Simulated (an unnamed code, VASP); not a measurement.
Ag: results and run times by method

The system is Ag in a periodic box. A run at the HSE06-D3(BJ) level (1 atom, 1×1×1 k mesh) finished in 4.2 s in the unnamed code, on one NVIDIA H100 GPU and 2 threads of an AMD EPYC 7R13 (Zen 3).

Cell: 1 atom, edges of 10.500, 11.000 and 11.500 Å, angles of 90°. Single points, computed with the unnamed code. Settings: a 1×1×1 k mesh; spin-polarised. Hardware for each run: one NVIDIA H100 GPU and 2 threads of an AMD EPYC 7R13 (Zen 3).

Method         Basis        Gap (eV)  Net moment (μB)  Wall time  Notes
PBE            PAW, 420 eV  0.78      1.00             2.8 s      also forces
revPBE-D3(BJ)  PAW, 420 eV  0.81      1.00             2.2 s      also forces
r²SCAN         PAW, 500 eV  1.50      1.00             4.3 s      also forces
HSE06-D3(BJ)   PAW, 420 eV  –         1.00             4.2 s

No ratio to PBE is drawn for r²SCAN or HSE06-D3(BJ), since the runs differ in settings.

The cell is the same as above. Single points with populations, run with VASP 6.6.1. Settings: a 1×1×1 k mesh; spin-polarised.

Method        Basis             Gap (eV)  Net moment (μB)  Notes
PBE           PAW (Ag), 400 eV  0.77      1.00             also fields on a grid
r²SCAN+rVV10  PAW (Ag), 440 eV  1.47      1.00
HSE06-D3(BJ)  PAW (Ag), 400 eV  1.72      1.00

From PBE to HSE06-D3(BJ) the gap goes from 0.77 to 1.72 eV.

Each step of the HSE06-D3(BJ) (VASP) run was launched with:
    mpirun -np 1 vasp_gam > vasp.out

Times are wall-clock times, each measured once on a shared host, where other jobs can slow it. Other jobs may have used the GPU too. The unnamed code was a development build of December 2026, and later builds may differ in speed. Gaps lie between the cell's highest filled and lowest empty level on the k mesh. The results hold for the settings shown, and need not be converged.
